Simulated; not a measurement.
# Timings for Ge2HF2: HF and r²SCAN

Ge2HF2 has 5 atoms, and is taken here with a charge of +1 and with spin multiplicity 1. A run at the r²SCAN-D4/def2-SVP level (97 basis functions) finished in 1.4 s, on 2 threads of an Intel Xeon Platinum 8259CL (Cascade Lake). Every run below took under ten seconds.

Neighbour distances: Ge–F 1.73 to 2.12 Å, Ge–H 1.62 Å. Single points, run with an electronic-structure code. Hardware for each run: 2 threads of an Intel Xeon Platinum 8259CL (Cascade Lake).
- r²SCAN-D4 (def2-SVP, 97 functions; no search from other starts): 1.4 s; energy −4353.27940 hartree, HOMO–LUMO gap 3.03 eV
- HF (STO-3G, 47 functions): 0.42 s; energy −4299.94062 hartree

No cost ratio is given, since the runs differ in settings.

The r²SCAN-D4/def2-SVP run was launched with `dft run input.yaml --threads 2 --pin off --max-ram 4350MiB --events-out events.jsonl --progress --plain --runs-dir runs`.

Each time is the wall time of a single run on a host shared with other jobs, which makes it rough. The program was a development build of December 2026, and later builds may differ in speed. Unless noted, its times include a search for a lower state from other starts. Results belong to these settings; their convergence is not shown here.
